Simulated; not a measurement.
# The cost of calculations on GeSb2Te4

The system is a crystal of composition GeSb2Te4. A run at the HSE06 level (7 atoms, 4×4×4 k mesh) needed 26 s, on 8 threads of an AMD EPYC 9R45 (Zen 5). Every run below took under five minutes.

Cell: 7 atoms, space group I-4m2, edges of 7.309 Å, angles of 131.4°, 131.4° and 71.2°, 30.72 Å³ per atom. Single points with forces and stress, run with an electronic-structure code. Settings: no spin polarisation.

| Method | Basis | k mesh | Gap (eV) | Pressure (GPa) | Largest force (eV/Å) | Wall time | Hardware |
| --- | --- | --- | --- | --- | --- | --- | --- |
| PBEsol | PAW (an earlier set), 420 eV | 4×4×4 | none | −0.2 | 0.126 | 7.7 s | 3 threads, Intel Xeon at 2.3 GHz |
| r²SCAN | PAW (an earlier set), 500 eV | 8×8×8 | none | 1.8 | 0.020 | 37 s | 4 threads, Intel Xeon Platinum 8259CL (Cascade Lake) |
| HSE06 | PAW (an earlier set), 420 eV | 4×4×4 | none | 0.6 | 0.221 | 26 s | 8 threads, AMD EPYC 9R45 (Zen 5) |

No ratio to PBEsol is drawn for r²SCAN or HSE06, since the runs differ in hardware or settings.

Starting cell: 7 atoms, space group I-4m2, edges of 7.439 Å, angles of 131.4°, 131.4° and 71.1°, 32.37 Å³ per atom. Relaxations of cell and atoms, computed with an electronic-structure code. Further output: fields on a grid. Settings: an 8×8×8 k mesh; no spin polarisation.

| Method | Basis | Relaxed volume (Å³/atom) | Gap (eV) | Wall time | Hardware |
| --- | --- | --- | --- | --- | --- |
| PBE | PAW (an earlier set), 420 eV | 32.43 | none | 33 s | 4 threads, AMD EPYC 9R45 (Zen 5) |
| r²SCAN | PAW (an earlier set), 500 eV | 31.85 | none | 2.1 min | 4 threads, Intel Xeon 6975P-C (Granite Rapids) |

No ratio is drawn from the two times, since the runs differ in hardware and settings.

The HSE06 run was launched with `dft run input.yaml --threads 8 --pin off --max-ram 22528MiB --backend cpu --events-out ev --progress --plain --runs-dir out`.

Times are wall-clock times, each measured once on a host shared with other jobs, which makes it rough. The times of the program are those of a development build of December 2026. Results belong to these settings; their convergence is not shown here.
